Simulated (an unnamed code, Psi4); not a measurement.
# What PBE and CCSD(T) cost for CH3BeF

CH3BeF has 6 atoms, and is taken here with a charge of +1 and with spin multiplicity 2. A run at the CCSD(T)/def2-TZVPP level (123 basis functions) took 14 s in the unnamed code, on 4 threads of an Arm Neoverse V1, building on an earlier run.

Neighbour distances: Be–F 1.38 Å, Be–C 1.68 Å, C–H 1.09 Å. Single points, computed with the unnamed code. Settings: unrestricted. Each run used 4 threads of an Arm Neoverse V1.

| Method | Basis | Energy (hartree) | Correlation energy (hartree) | Wall time | Notes |
| --- | --- | --- | --- | --- | --- |
| PBE-D4 | def2-TZVP (99 functions) | −154.03295 | – | 1.7 s | no search from other starts; started from an earlier run |
| r²SCAN-D4 | def2-TZVP (99 functions) | −154.14600 | – | 1.4 s | no search from other starts; started from an earlier run |
| PBE0-D4 | def2-TZVP (99 functions) | −154.04546 | – | 0.75 s |  |
| CCSD(T) | def2-TZVPP (123 functions) | −153.95364 | −0.50092 | 14 s | 2 frozen orbitals; no search from other starts; started from an earlier run |

No ratio to PBE-D4/def2-TZVP is drawn for r²SCAN-D4/def2-TZVP, PBE0-D4/def2-TZVP or CCSD(T)/def2-TZVPP, because of different settings or a start from an earlier run.

Another geometry was used too. Neighbour distances: Be–F 1.38 Å, Be–C 1.72 Å, C–H 1.09 Å. Single points, computed with Psi4 1.11. Settings: aug-cc-pVDZ (96 functions); unrestricted. Each one ran with 1 thread of an Intel Xeon Platinum 8259CL (Cascade Lake).

| Method | Energy (hartree) | Notes |
| --- | --- | --- |
| ωB97M-V | −154.10687 |  |
| B2PLYP | −154.04173 | 2 frozen orbitals; density fitting for correlation |

The CCSD(T)/def2-TZVPP run was launched with `dft run in.yaml --threads 4 --pin off --events-out ev --progress --plain --max-ram 3916MiB`.

Each time is the wall time of a single run on a host shared with other jobs, which makes it rough. The times of the unnamed code are those of a development build of December 2026. Unless noted, its times include a search for a lower state from other starts. The results hold for the settings shown, and need not be converged.
